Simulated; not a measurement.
# Ta3C2 at 2 levels of theory: results, times and hardware

The system is a crystal of composition Ta3C2. A relaxation of cell and atoms at the r²SCAN level (20 atoms, 12×12×2 k mesh) took 11 min, on 1 thread of an Arm Neoverse V2.

Starting cell: 20 atoms, space group P-3m1, edges of 3.129, 3.129 and 30.194 Å, angles of 90°, 90° and 120°, 12.80 Å³ per atom. Relaxations of cell and atoms, run with an electronic-structure code. Further output: fields on a grid. Settings: no spin polarisation. Each one ran with 1 thread of an Arm Neoverse V2.
- PBE (plane waves to 420 eV with PAW; 15×15×2 mesh): 10 min; relaxed volume 12.89 Å³/atom, no gap
- r²SCAN (plane waves to 500 eV with PAW; 12×12×2 mesh): 11 min; relaxed volume 12.76 Å³/atom, no gap

No ratio is drawn from the two times, since the runs differ in settings.

The r²SCAN run was launched with `dft run input.yaml --threads 1 --pin off --max-ram 3072MiB --backend cpu --events-out ev --progress --plain --runs-dir out`.

Each time is the wall time of a single run on a host shared with other jobs, which makes it rough. The program was a development build of December 2026, and later builds may differ in speed. The results hold for the settings shown, and need not be converged.
